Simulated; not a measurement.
C3H3FNa at 2 levels of theory: results, times and hardware

C3H3FNa has 8 atoms, and is taken here with a charge of +1 and with spin multiplicity 1. A run at the r²SCAN-D4/def2-SVP level (86 basis functions) finished in 2.8 s, on 1 thread of an Arm Neoverse V1. Every run below took under ten seconds.

Neighbour distances: Na–F 2.79 Å, C–F 1.33 Å, C–C 1.29 to 1.54 Å, C–H 1.06 to 1.09 Å. Single points, run with an electronic-structure code. Hardware for each run: 1 thread of an Arm Neoverse V1.

Method     Basis                    Energy (hartree)  Wall time  Notes
r²SCAN-D4  def2-SVP (86 functions)  −377.58933        2.8 s      no search from other starts
HF         STO-3G (32 functions)    −371.65440        0.18 s

No ratio is drawn from the two times, since the runs differ in settings.

The r²SCAN-D4/def2-SVP run was launched with:
    dft run input.yaml --threads 1 --pin off --max-ram 2610MiB --events-out events.jsonl --progress --plain --runs-dir runs

Each time is the wall time of a single run on a shared host, where other jobs can slow it. The program was a development build of December 2026, and later builds may differ in speed. Unless noted, its times include a search for a lower state from other starts. Results belong to these settings; their convergence is not shown here.
